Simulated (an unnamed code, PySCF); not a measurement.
# C2HFSe at 2 levels of theory: results, times and hardware

C2HFSe (SMILES FC1=C[Se]1) has 5 atoms, and is taken here as neutral and with spin multiplicity 3, which need not be its ground state. A run at the PBE0/aug-cc-pVTZ level (220 basis functions) needed 27 s in the unnamed code, on 2 threads of an Arm Neoverse V2.

Neighbour distances: C–Se 1.91 to 2.04 Å, C–F 1.29 Å, C–C 1.27 Å, C–H 1.07 Å. Single point, computed with PySCF 2.14.0. Settings: ANO-RCC-VDZP (74 functions); unrestricted; sfX2C; CCSD(T) (12 frozen orbitals). Result: energy −2604.44028 hartree, correlation energy −0.60726 hartree.

Neighbour distances: C–Se 1.91 to 2.04 Å, C–F 1.29 Å, C–C 1.27 Å, C–H 1.07 Å. Single point, computed with the unnamed code. Settings: aug-cc-pVTZ (220 functions); unrestricted. PBE0 took 27 s on 2 threads of an Arm Neoverse V2. Result: energy −2577.65489 hartree.

The PBE0/aug-cc-pVTZ run was launched with `dft run in.yaml --threads 2 --pin off --events-out ev --progress --plain --max-ram 4352MiB`.

Times are wall-clock times, each measured once on a host shared with other jobs, which makes it rough. The unnamed code was a development build of December 2026, and later builds may differ in speed. Unless noted, its times include a search for a lower state from other starts. Results belong to these settings; their convergence is not shown here.
